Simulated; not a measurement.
# CHO4S at 5 levels of theory: results, times and hardware

CHO4S (SMILES O=C=O.O=[S]O) has 7 atoms, and is taken here as neutral and with spin multiplicity 2. A geometry optimisation at the B3LYP-D4/def2-TZVPP level (211 basis functions) took 1.7 min, on 4 threads of an Intel Xeon Platinum 8259CL (Cascade Lake). Every run below took under five minutes.

Neighbour distances at the start: S–O 1.52 to 1.68 Å, C–O 1.17 to 1.18 Å, O–H 0.99 Å. No bond of normal length joins CO2 and HSO2, which come within 1.90 Å. Geometry optimisations, run with an electronic-structure code. Settings: unrestricted.
- PBE-D4 (def2-SVP, 93 functions): 38 s on 4 threads of an Arm Neoverse N1; energy −736.89519 hartree, dipole 0.98 D
- r²SCAN-D4 (def2-TZVPP, 211 functions): 1.8 min on 4 threads of an Intel Xeon Platinum 8259CL (Cascade Lake); energy −737.78163 hartree, dipole 1.29 D
- HF (6-31G*, 96 functions): 35 s on 4 threads of an Arm Neoverse N1; energy −735.39051 hartree, dipole 1.65 D
- B3LYP-D4 (def2-TZVPP, 211 functions): 1.7 min on 4 threads of an Intel Xeon Platinum 8259CL (Cascade Lake); energy −737.98796 hartree, dipole 1.25 D
- PBE0-D4 (def2-TZVPP, 211 functions): 56 s on 4 threads of an Intel Xeon 6975P-C (Granite Rapids); energy −737.46868 hartree, dipole 1.29 D

No ratio to PBE-D4/def2-SVP is drawn for r²SCAN-D4/def2-TZVPP, B3LYP-D4/def2-TZVPP or PBE0-D4/def2-TZVPP, since the runs differ in hardware and settings.

The B3LYP-D4/def2-TZVPP run was launched with `dft run input.yaml --threads 4 --pin off --max-ram 10240MiB --backend cpu --events-out ev --progress --plain --runs-dir out`.

Times are wall-clock times, each measured once on a host shared with other jobs, which makes it rough. The program was a development build of December 2026, and later builds may differ in speed. Unless noted, its times include a search for a lower state from other starts. The results hold for the settings shown, and need not be converged.
